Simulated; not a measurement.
# Ba2CdS3: results and run times by method

The system is a crystal of composition Ba2CdS3. A run at the r²SCAN level (6 atoms, 8×8×8 k mesh) finished in 27 s, on 2 threads of an Arm Neoverse V1. Every run below took under a minute.

Cell: 6 atoms, space group I4/mmm, edges of 9.487 Å, angles of 153°, 153° and 38.6°, 29.33 Å³ per atom. Single points with forces, stress and bands on a path, computed with an electronic-structure code. Settings: an 8×8×8 k mesh; no spin polarisation. Hardware for each run: 2 threads of an Arm Neoverse V1.
- PBE (plane waves to 420 eV with PAW): 13 s; gap 1.51 eV, pressure 0.4 GPa, largest force 0.091 eV/Å
- r²SCAN (plane waves to 500 eV with PAW): 27 s; gap 1.95 eV, pressure 0.0 GPa, largest force 0.003 eV/Å

No ratio is drawn from the two times, since the runs differ in settings.

The r²SCAN run was launched with `dft run input.yaml --threads 2 --pin off --max-ram 3686MiB --backend cpu --events-out ev --progress --plain --runs-dir out`.

Times are wall-clock times, each measured once on a host shared with other jobs, which makes it rough. The times of the program are those of a development build of December 2026. Gaps are read on the k mesh, which can miss the band edges. The results hold for the settings shown, and need not be converged.
